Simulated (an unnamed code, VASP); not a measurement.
# The cost of calculations on Cs2MgO2

The system is a crystal of composition Cs2MgO2. A relaxation of cell and atoms at the r²SCAN+rVV10 level (5 atoms, 12×12×4 k mesh) needed 82 s in the unnamed code, on 2 threads of an Arm Neoverse V2.

Starting cell: 5 atoms, space group P-3m1, edges of 3.497, 3.497 and 9.710 Å, angles of 90°, 90° and 120°, 20.57 Å³ per atom. Relaxation of cell and atoms, run with the unnamed code. Further output: fields on a grid. Settings: plane waves to 500 eV with PAW; a 12×12×4 k mesh; no spin polarisation. r²SCAN+rVV10 took 82 s on 2 threads of an Arm Neoverse V2. Result: relaxed volume 20.23 Å³/atom, gap 1.98 eV.

Starting cell: 10 atoms, space group P1, edges of 3.459, 6.986 and 9.743 Å, angles of 89.4°, 90.2° and 119.8°, 20.43 Å³ per atom. Relaxation of cell and atoms, run with VASP 6.6.1. Settings: plane waves to 600 eV with PAW (Cs_sv, Mg, O); a 6×6×2 k mesh; no spin polarisation; PBEsol. Result: relaxed volume 20.62 Å³/atom, gap 1.28 eV.

The r²SCAN+rVV10 run was launched with `dft run input.yaml --threads 2 --pin off --max-ram 2211MiB --backend cpu --events-out ev --progress --plain --runs-dir out`.

Each time is the wall time of a single run on a shared host, where other jobs can slow it. The times of the unnamed code are those of a development build of December 2026. Gaps are read on the k mesh, which can miss the band edges. Results belong to these settings; their convergence is not shown here.
